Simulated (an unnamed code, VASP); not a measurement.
# SrTiTe3 at 2 levels of theory: results, times and hardware

The system is a crystal of composition SrTiTe3. A relaxation of cell and atoms at the r²SCAN+rVV10 level (10 atoms, 4×4×4 k mesh) needed 3.1 min in the unnamed code, on 4 threads of an Arm Neoverse V1.

Starting cell: 10 atoms, space group R-3, edges of 8.042 Å, angles of 54.8°, 32.31 Å³ per atom. Relaxation of cell and atoms, computed with the unnamed code. Settings: plane waves to 500 eV with PAW; a 4×4×4 k mesh; no spin polarisation. r²SCAN+rVV10 took 3.1 min on 4 threads of an Arm Neoverse V1. Result: relaxed volume 33.53 Å³/atom, gap 0.56 eV.

The cell is the same as at the start above. Single point with forces and stress, run with VASP 6.6.1. Settings: plane waves to 500 eV with PAW (Sr_sv, Te, Ti_sv); a 4×4×4 k mesh; no spin polarisation; PBEsol. Result: gap 0.31 eV, pressure 0.1 GPa, largest force 0.009 eV/Å.

The r²SCAN+rVV10 run was launched with `dft run input.yaml --threads 4 --pin off --max-ram 4608MiB --backend cpu --events-out ev --progress --plain --runs-dir out`.

Times are wall-clock times, each measured once on a shared host, where other jobs can slow it. The times of the unnamed code are those of a development build of December 2026. Gaps are read on the k mesh, which can miss the band edges. Results belong to these settings; their convergence is not shown here.
